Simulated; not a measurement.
# What HF and r²SCAN cost for CH3GeN

CH3GeN (SMILES [CH]=[N][GeH2-]) has 6 atoms, and is taken here with a charge of −1 and with spin multiplicity 2. A run at the r²SCAN-D4/def2-SVPD level (102 basis functions) finished in 3.9 s, on 2 threads of an Intel Xeon Platinum 8259CL (Cascade Lake). Every run below took under ten seconds.

Neighbour distances: Ge–N 1.92 Å, C–N 1.23 Å, Ge–H 1.76 Å, C–H 1.11 Å. Single points, computed with an electronic-structure code. Settings: unrestricted. Each run used 2 threads of an Intel Xeon Platinum 8259CL (Cascade Lake).

| Method | Basis | Energy (hartree) | Wall time | Notes |
| --- | --- | --- | --- | --- |
| r²SCAN-D4 | def2-SVPD (102 functions) | −2171.21572 | 3.9 s | no search from other starts |
| HF | STO-3G (31 functions) | −2144.36530 | 0.91 s |  |

No ratio is drawn from the two times, since the runs differ in settings. The highest filled level lies above zero in at least one run, where the extra charge is then held only by the finite basis. ⟨S²⟩ of the unrestricted determinant reaches 0.90, against 0.75 for a pure spin state.

The r²SCAN-D4/def2-SVPD run was launched with `dft run input.yaml --threads 2 --pin off --max-ram 4350MiB --events-out events.jsonl --progress --plain --runs-dir runs`.

Times are wall-clock times, each measured once on a host shared with other jobs, which makes it rough. The program was a development build of December 2026, and later builds may differ in speed. Unless noted, its times include a search for a lower state from other starts. Results belong to these settings; their convergence is not shown here.
